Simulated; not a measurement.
# Timings for Zn2S: PBE, RPA@PBE and more

Zn2S has 3 atoms, and is taken here as neutral and with spin multiplicity 5, which need not be its ground state. A run at the RPA@PBE/def2-TZVP level (133 basis functions) finished in 2.5 s, on 4 threads of an AMD EPYC 7R32, building on an earlier run. Every run below took under ten seconds.

Neighbour distances: Zn–Zn 2.88 Å, Zn–S 2.38 Å. Single points, computed with an electronic-structure code. Settings: unrestricted; no search from other starts. Hardware for each run: 4 threads of an AMD EPYC 7R32.

| Method | Basis | Energy (hartree) | Correlation energy (hartree) | Wall time | Notes |
| --- | --- | --- | --- | --- | --- |
| PBE-D4 | def2-TZVP (133 functions) | −3956.16350 | – | 1.5 s | started from an earlier run |
| revPBE-D4 | def2-TZVP (133 functions) | −3956.56293 | – | 1.5 s | started from an earlier run |
| B97M-V | def2-TZVP (133 functions) | −3956.03554 | – | 5.5 s | started from an earlier run |
| r²SCAN-D4 | def2-TZVP (133 functions) | −3956.81457 | – | 4.2 s | started from an earlier run |
| HF | STO-3G (45 functions) | −3908.16372 | – | 4.9 s |  |
| PBE0-D4 | def2-TZVP (133 functions) | −3956.23309 | – | 3.0 s | started from an earlier run |
| ωB97X-V | def2-TZVP (133 functions) | −3956.44566 | – | 8.0 s | started from an earlier run |
| B2PLYP | def2-TZVP (133 functions) | −3956.12311 | – | 4.7 s | 23 frozen orbitals; started from an earlier run |
| RPA@PBE | def2-TZVP (133 functions) | −3954.23851 | −1.25436 | 2.5 s | 23 frozen orbitals; started from an earlier run |

No ratio to PBE-D4/def2-TZVP is drawn for the higher levels, because of a start from an earlier run. ⟨S²⟩ of the unrestricted determinant reaches 6.25, against 6.00 for a pure spin state.

The RPA@PBE/def2-TZVP run was launched with `dft run in.yaml --threads 4 --pin off --events-out ev --progress --plain --max-ram 3916MiB`.

Times are wall-clock times, each measured once on a host shared with other jobs, which makes it rough. The times of the program are those of a development build of December 2026. Results belong to these settings; their convergence is not shown here.
